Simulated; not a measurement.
# The cost of calculations on C5H7ClO3

C5H7ClO3 (SMILES CC(=O)OC(O)=CCCl) has 16 atoms, and is taken here as neutral and with spin multiplicity 1. A run at the CCSD(T)/def2-SVP level (165 basis functions) finished in 4.1 min, on 2 threads of an Intel Xeon at 2.5 GHz (Skylake/Cascade Lake). Every run below took under five minutes.

Neighbour distances include: C–Cl 1.85 Å, C–O 1.23 to 1.41 Å, C–C 1.36 to 1.50 Å, O–H 1.01 Å. Single points, computed with an electronic-structure code. Hardware for each run: 2 threads of an Intel Xeon at 2.5 GHz (Skylake/Cascade Lake).
- MP2 (def2-TZVPP, 388 functions; 13 frozen orbitals): 63 s; energy −879.37849 hartree, correlation energy −1.70445 hartree
- CCSD(T) (def2-SVP, 165 functions; 13 frozen orbitals): 4.1 min; energy −878.48445 hartree, correlation energy −1.45904 hartree

No ratio is drawn from the two times, since the runs differ in settings.

Another geometry was used too. Neighbour distances include: C–Cl 1.80 Å, C–O 1.20 to 1.38 Å, C–C 1.33 to 1.50 Å, O–H 0.97 Å. Single point, run with an electronic-structure code. Settings: def2-SVP (165 functions); no search from other starts. r²SCAN-D4 took 7.8 s on 2 threads of an Intel Xeon at 2.5 GHz (Skylake/Cascade Lake). Result: energy −879.89870 hartree, HOMO–LUMO gap 4.33 eV.

The CCSD(T)/def2-SVP run was launched with `dft run input.yaml --threads 2 --pin off --max-ram 5220MiB --events-out events.jsonl --progress --plain --runs-dir runs`.

Times are wall-clock times, each measured once on a host shared with other jobs, which makes it rough. The program was a development build of December 2026, and later builds may differ in speed. Unless noted, its times include a search for a lower state from other starts. Results belong to these settings; their convergence is not shown here.
